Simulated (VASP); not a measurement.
NiI2 at 2 levels of theory: results, times and hardware

The system is a crystal of composition NiI2. A relaxation of cell and atoms at the r²SCAN+U level (3 atoms, 9×9×5 k mesh) needed 3.1 h in VASP, with 1 MPI rank on an AMD EPYC (Zen 5).

Starting cell: 3 atoms, space group P-3m1, edges of 4.007, 4.007 and 6.747 Å, angles of 90°, 90° and 120°, 31.27 Å³ per atom. Relaxations of cell and atoms, run with VASP 6.6.1. Further output: populations. Settings: a 9×9×5 k mesh; spin-polarised.

Method    Basis                Relaxed volume (Å³/atom)  Gap (eV)  Net moment (μB)  Wall time  Hardware                      Notes
PBE+U     PAW (I, Ni), 600 eV  34.48                     1.41      2.00             26 min     1 MPI rank, Intel Xeon        U = 5 eV on Ni
r²SCAN+U  PAW (I, Ni), 660 eV  31.60                     1.65      2.00             3.1 h      1 MPI rank, AMD EPYC (Zen 5)  U = 2.5 eV on Ni

No ratio is drawn from the two times, since the runs differ in hardware and settings. The time of r²SCAN+U includes a first relaxation with PBE, which took 83 min.

Each step of the r²SCAN+U run was launched with:
    mpirun -np 1 vasp_std > vasp.out

Each time is the wall time of a single run on a shared host, where other jobs can slow it. Gaps are read on the k mesh, which can miss the band edges. Results belong to these settings; their convergence is not shown here.
